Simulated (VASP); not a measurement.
Ca6Mg2O8: results and run times by method

The system is an interface cell of composition Ca6Mg2O8. A run at the HSE06 level (16 atoms, 4×4×1 k mesh) needed 57 min in VASP, on one NVIDIA H100 GPU and 4 MPI ranks on an AMD EPYC 7R13 (Zen 3).

Cell: 16 atoms, edges of 3.371, 3.371 and 18.272 Å, angles of 90°. Single points with forces and stress, run with VASP 6.6.1. Settings: plane waves to 520 eV with PAW (Ca_sv, Mg, O); no spin polarisation.

Method  k mesh  Gap (eV)  Largest force (eV/Å)  Wall time  Hardware                                                 Notes
PBEsol  6×6×1   3.49      0.054                 3.5 min    1 MPI rank, Intel Xeon Platinum 8481C (Sapphire Rapids)
HSE06   4×4×1   5.18      0.168                 57 min     1 × NVIDIA H100 + 4 MPI ranks, AMD EPYC 7R13 (Zen 3)     PRECFOCK = Fast; also fields on a grid

No ratio is drawn from the two times, since the runs differ in hardware and settings. The time of HSE06 includes a first step with PBE, which took 60 s.

Each step of the HSE06 run was launched with:
    mpirun -np 4 vasp_std > vasp.out

Times are wall-clock times, each measured once on a shared host, where other jobs can slow it. Other jobs may have used the GPU too. Gaps lie between the cell's highest filled and lowest empty level on the k mesh. The results hold for the settings shown, and need not be converged.
